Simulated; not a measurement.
# What HF and r²SCAN cost for Al2H4S2F2

Al2H4S2F2 has 10 atoms, and is taken here as neutral and with spin multiplicity 1. A run at the r²SCAN-D4/def2-SVP level (120 basis functions) took 2.5 s, on 2 threads of an Arm Neoverse V2. Every run below took under ten seconds.

Neighbour distances include: Al–S 2.18 Å, Al–Al 2.70 Å, Al–F 1.64 to 1.81 Å, S–H 1.33 Å. Single points, computed with an electronic-structure code. Hardware for each run: 2 threads of an Arm Neoverse V2.

| Method | Basis | Energy (hartree) | HOMO–LUMO gap (eV) | Wall time | Notes |
| --- | --- | --- | --- | --- | --- |
| r²SCAN-D4 | def2-SVP (120 functions) | −1482.85447 | 5.50 | 2.5 s | no search from other starts |
| HF | STO-3G (50 functions) | −1462.99374 | – | 0.22 s |  |

No cost ratio is given, since the runs differ in settings.

The r²SCAN-D4/def2-SVP run was launched with `dft run input.yaml --threads 2 --pin off --max-ram 5220MiB --events-out events.jsonl --progress --plain --runs-dir runs`.

Each time is the wall time of a single run on a host shared with other jobs, which makes it rough. The times of the program are those of a development build of December 2026. Unless noted, its times include a search for a lower state from other starts. The results hold for the settings shown, and need not be converged.
